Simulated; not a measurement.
# The cost of calculations on C2H5FSSi

C2H5FSSi (SMILES FC1C[SiH2]S1) has 10 atoms, and is taken here as neutral and with spin multiplicity 1. A run at the CCSD(T)/def2-TZVPP level (247 basis functions) needed 2.2 min, on 4 threads of an Arm Neoverse V1. Every run below took under five minutes.

Neighbour distances include: Si–S 2.14 Å, C–S 1.85 Å, Si–C 1.88 Å, C–F 1.37 Å. Single points, run with an electronic-structure code. Each run used 4 threads of an Arm Neoverse V1.

| Method | Basis | Energy (hartree) | Correlation energy (hartree) | HOMO–LUMO gap (eV) | Dipole (D) | Wall time | Notes |
| --- | --- | --- | --- | --- | --- | --- | --- |
| PBE-D4 | def2-TZVPP (247 functions) | −866.34165 | – | 4.94 | 2.22 | 2.6 s | also forces |
| r²SCAN-D4 | def2-TZVPP (247 functions) | −866.71426 | – | 5.54 | 2.37 | 5.5 s | also forces |
| B3LYP-D4 | def2-TZVPP (247 functions) | −866.90647 | – | 6.55 | 2.40 | 4.8 s | also forces |
| PBE0-D4 | def2-TZVPP (247 functions) | −866.41211 | – | 7.00 | – | 3.2 s |  |
| ωB97X-V | def2-TZVPP (247 functions) | −866.69451 | – | 11.35 | – | 8.0 s |  |
| B2PLYP | def2-TZVPP (247 functions) | −866.47745 | – | – | – | 6.0 s | 13 frozen orbitals |
| MP2 | def2-QZVPP (461 functions) | −865.62595 | −0.94755 | – | – | 21 s | 13 frozen orbitals |
| CCSD(T) | def2-TZVPP (247 functions) | −865.60969 | −0.95914 | – | – | 2.2 min | 13 frozen orbitals |

On like hardware and at like settings, r²SCAN-D4/def2-TZVPP took about 2.1 times as long as PBE-D4/def2-TZVPP, and B3LYP-D4/def2-TZVPP about 1.8 times. No ratio to PBE-D4/def2-TZVPP is drawn for the other higher levels, since the runs differ in settings.

The CCSD(T)/def2-TZVPP run was launched with `dft run in.yaml --threads 4 --pin off --events-out ev --progress --plain --max-ram 10444MiB`.

Each time is the wall time of a single run on a host shared with other jobs, which makes it rough. The times of the program are those of a development build of December 2026. Unless noted, its times include a search for a lower state from other starts. The results hold for the settings shown, and need not be converged.
